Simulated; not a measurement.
The cost of calculations on CH3F3Si

CH3F3Si (SMILES C=[Si](F)F.F) has 8 atoms, and is taken here as neutral and with spin multiplicity 1. A run at the r²SCAN-D4/def2-SVP level (89 basis functions) finished in 1.2 s, on 1 thread of an Intel Xeon 6975P-C (Granite Rapids).

Neighbour distances: Si–F 1.58 Å, Si–C 1.76 Å, F–H 0.99 Å, C–H 1.08 Å. No bond of normal length joins CH2F2Si and HF, which come within 1.67 Å. Single points, computed with an electronic-structure code. Each one ran with 1 thread of an Intel Xeon 6975P-C (Granite Rapids).

Method     Basis                    Energy (hartree)  HOMO–LUMO gap (eV)  Wall time  Notes
r²SCAN-D4  def2-SVP (89 functions)  −628.43784        4.26                1.2 s      no search from other starts
HF         STO-3G (32 functions)    −618.74040        –                   0.14 s

No cost ratio is given, since the runs differ in settings.

The r²SCAN-D4/def2-SVP run was launched with:
    dft run input.yaml --threads 1 --pin off --max-ram 2610MiB --events-out events.jsonl --progress --plain --runs-dir runs

Each time is the wall time of a single run on a host shared with other jobs, which makes it rough. The program was a development build of December 2026, and later builds may differ in speed. Unless noted, its times include a search for a lower state from other starts. Results belong to these settings; their convergence is not shown here.
